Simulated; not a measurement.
# What MP2 and CCSD(T) cost for C5H6GaN

C5H6GaN has 13 atoms, and is taken here as neutral and with spin multiplicity 1. A run at the CCSD(T)/def2-SVP level (146 basis functions) needed 30 s, on 4 threads of an Arm Neoverse V1. Every run below took under a minute.

Neighbour distances include: Ga–C 1.93 to 1.99 Å, C–N 1.16 Å, C–C 1.22 to 1.54 Å, Ga–H 1.57 Å. Single points, computed with an electronic-structure code. Each one ran with 4 threads of an Arm Neoverse V1.

| Method | Basis | Energy (hartree) | Correlation energy (hartree) | Wall time | Notes |
| --- | --- | --- | --- | --- | --- |
| MP2 | def2-TZVPP (318 functions) | −2171.75603 | −1.20243 | 8.7 s | 15 frozen orbitals |
| CCSD(T) | def2-SVP (146 functions) | −2171.11790 | −1.09343 | 30 s | 15 frozen orbitals |

No ratio is drawn from the two times, since the runs differ in settings.

The CCSD(T)/def2-SVP run was launched with `dft run input.yaml --threads 4 --pin off --max-ram 7830MiB --events-out events.jsonl --progress --plain --runs-dir runs`.

Each time is the wall time of a single run on a host shared with other jobs, which makes it rough. The program was a development build of December 2026, and later builds may differ in speed. Unless noted, its times include a search for a lower state from other starts. Results belong to these settings; their convergence is not shown here.
